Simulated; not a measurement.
# The cost of calculations on C3H6BrNSi

C3H6BrNSi (SMILES C[SiH](Br)CC#N) has 12 atoms, and is taken here as neutral and with spin multiplicity 1. A run at the CCSD(T)/def2-SVP level (136 basis functions) needed 14 s, on 2 threads of an Intel Xeon 6975P-C (Granite Rapids). Every run below took under a minute.

Neighbour distances include: Si–Br 2.25 Å, Si–C 1.87 to 1.92 Å, C–N 1.17 Å, C–C 1.45 Å. Single points, computed with an electronic-structure code. Hardware for each run: 2 threads of an Intel Xeon 6975P-C (Granite Rapids).

| Method | Basis | Energy (hartree) | Correlation energy (hartree) | Wall time | Notes |
| --- | --- | --- | --- | --- | --- |
| MP2 | def2-TZVPP (298 functions) | −3034.11921 | −1.08214 | 9.0 s | 18 frozen orbitals |
| CCSD(T) | def2-SVP (136 functions) | −3033.38744 | −0.96558 | 14 s | 18 frozen orbitals |

No ratio is drawn from the two times, since the runs differ in settings.

Another geometry was used too. Neighbour distances include: Si–Br 2.24 Å, Si–C 1.89 to 1.92 Å, C–N 1.14 Å, C–C 1.43 Å. Single point, computed with an electronic-structure code. Settings: def2-SVP (136 functions); no search from other starts. r²SCAN-D4 took 1.5 s on 2 threads of an Intel Xeon 6975P-C (Granite Rapids). Result: energy −3035.71371 hartree, HOMO–LUMO gap 6.75 eV.

The CCSD(T)/def2-SVP run was launched with `dft run input.yaml --threads 2 --pin off --max-ram 5220MiB --events-out events.jsonl --progress --plain --runs-dir runs`.

Each time is the wall time of a single run on a shared host, where other jobs can slow it. The times of the program are those of a development build of December 2026. Unless noted, its times include a search for a lower state from other starts. The results hold for the settings shown, and need not be converged.
